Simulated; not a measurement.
How long does CCSD(T) take for LiBHOCl?

LiBHOCl has 5 atoms, and is taken here as neutral and with spin multiplicity 1. A run at the CCSD(T)/def2-TZVPP level (137 basis functions) took 23 s, on 1 thread of an Arm Neoverse V1.

Neighbour distances include: B–Cl 2.08 Å, Li–Cl 2.24 Å, B–O 1.26 Å, Li–O 1.78 Å. Single points, run with an electronic-structure code. Hardware for each run: 1 thread of an Arm Neoverse V1.

Method   Basis                       Energy (hartree)  Correlation energy (hartree)  HOMO–LUMO gap (eV)  Dipole (D)  Wall time  Notes
PBE0     def2-TZVPD (149 functions)  −568.31830        –                             7.13                3.75        4.8 s      also forces
CCSD(T)  def2-TZVPP (137 functions)  −567.90514        −0.61583                      –                   –           23 s       7 frozen orbitals

No ratio is drawn from the two times, since the runs differ in settings.

Another geometry was used too. Neighbour distances include: B–Cl 1.91 Å, Li–Cl 2.25 Å, B–O 1.26 Å, Li–O 1.71 Å. Single point, computed with an electronic-structure code. Settings: def2-SVP (60 functions); no search from other starts. r²SCAN-D4 took 1.9 s on 1 thread of an Arm Neoverse V1. Result: energy −568.23610 hartree.

The CCSD(T)/def2-TZVPP run was launched with:
    dft run input.yaml --threads 1 --pin off --max-ram 2610MiB --events-out events.jsonl --progress --plain --runs-dir runs

Times are wall-clock times, each measured once on a shared host, where other jobs can slow it. The program was a development build of December 2026, and later builds may differ in speed. Unless noted, its times include a search for a lower state from other starts. The results hold for the settings shown, and need not be converged.
